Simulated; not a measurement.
# How long does RPA@PBE take for C2Hf2?

C2Hf2 has 4 atoms, and is taken here as neutral and with spin multiplicity 5, which need not be its ground state. A run at the RPA@PBE/def2-TZVP level (142 basis functions) finished in 9.0 s, on 4 threads of an Arm Neoverse N1, building on an earlier run. Every run below took under a minute.

Neighbour distances: Hf–Hf 3.91 Å, Hf–C 2.08 Å, C–C 1.44 Å. Single points, run with an electronic-structure code. Settings: def2-TZVP (142 functions); unrestricted; no search from other starts; core potential; started from an earlier run. Each one ran with 4 threads of an Arm Neoverse N1.

| Method | Energy (hartree) | Correlation energy (hartree) | Wall time | Notes |
| --- | --- | --- | --- | --- |
| PBE-D4 | −171.98098 | – | 10 s |  |
| r²SCAN-D4 | −172.02808 | – | 23 s |  |
| HF | −170.48727 | – | 6.0 s |  |
| B3LYP-D4 | −172.05368 | – | 14 s |  |
| HSE06-D4 | −171.90007 | – | 9.0 s |  |
| PBE0-D4 | −171.90517 | – | 13 s |  |
| RPA@PBE | −171.64032 | −1.22448 | 9.0 s | 2 frozen orbitals |

No ratio to PBE-D4 is drawn for the higher levels, because of a start from an earlier run.

The RPA@PBE run was launched with `dft run in.yaml --threads 4 --pin off --events-out ev --progress --plain --max-ram 3916MiB`.

Each time is the wall time of a single run on a shared host, where other jobs can slow it. The times of the program are those of a development build of December 2026. The results hold for the settings shown, and need not be converged.
